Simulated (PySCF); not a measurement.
# YbB3H14O at 2 levels of theory: results, times and hardware

YbB3H14O has 19 atoms, and is taken here with a charge of −1 and with spin multiplicity 1. A run at the M06-L level (207 basis functions) finished in 72 s in PySCF, on 4 threads of an Intel Xeon at 2.7 GHz, building on an earlier run. Every run below took under five minutes.

Neighbour distances include: Yb–O 2.50 Å, Yb–B 2.55 to 2.58 Å, Yb–H 2.37 to 2.46 Å, O–H 0.97 Å. Single points with forces, run with PySCF 2.14.0. Settings: Yb def2-SVP with ECP28, B def2-SVP, H def2-SVP, O def2-SVP (207 functions); density fitting; started from an earlier run. Each one ran with 4 threads of an Intel Xeon at 2.7 GHz.
- revPBE: 48 s; energy −1317.77445 hartree, HOMO–LUMO gap 0.74 eV
- M06-L: 72 s; energy −1316.94547 hartree, HOMO–LUMO gap 0.90 eV

No cost ratio is given, because of a start from an earlier run. The highest filled level lies above zero in at least one run, where the extra charge is then held only by the finite basis.

The M06-L run was launched with `OMP_NUM_THREADS=4 python run.py`.

Each time is the wall time of a single run on a shared host, where other jobs can slow it. The results hold for the settings shown, and need not be converged.
